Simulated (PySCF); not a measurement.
What WP04 and PBE0 cost for C8H6F2

C8H6F2 (SMILES FC(F)C1c2ccccc21) has 16 atoms, and is taken here as neutral and with spin multiplicity 1. An NMR calculation at the PBE0/pcSseg-1 level (200 basis functions) took 53 s in PySCF, on 1 thread of an Arm Neoverse N1.

Neighbour distances: C–F 1.36 Å, C–C 1.36 to 1.51 Å, C–H 1.08 to 1.10 Å. NMR calculations with field gradients, run with PySCF 2.14.0 (with in-house routines). Settings: density fitting. Each run used 1 thread of an Arm Neoverse N1.

Method  Basis                     Mean C shielding (ppm)  Mean H shielding (ppm)  HOMO–LUMO gap (eV)  Wall time  Notes
PBE0    pcSseg-1 (200 functions)  68.9                    25.04                   6.57                53 s
WP04    6-31G* (152 functions)    80.2                    26.37                   5.69                48 s       also fields on a grid

No cost ratio is given, since the runs differ in settings.

Each time is the wall time of a single run on a shared host, where other jobs can slow it. Results belong to these settings; their convergence is not shown here.
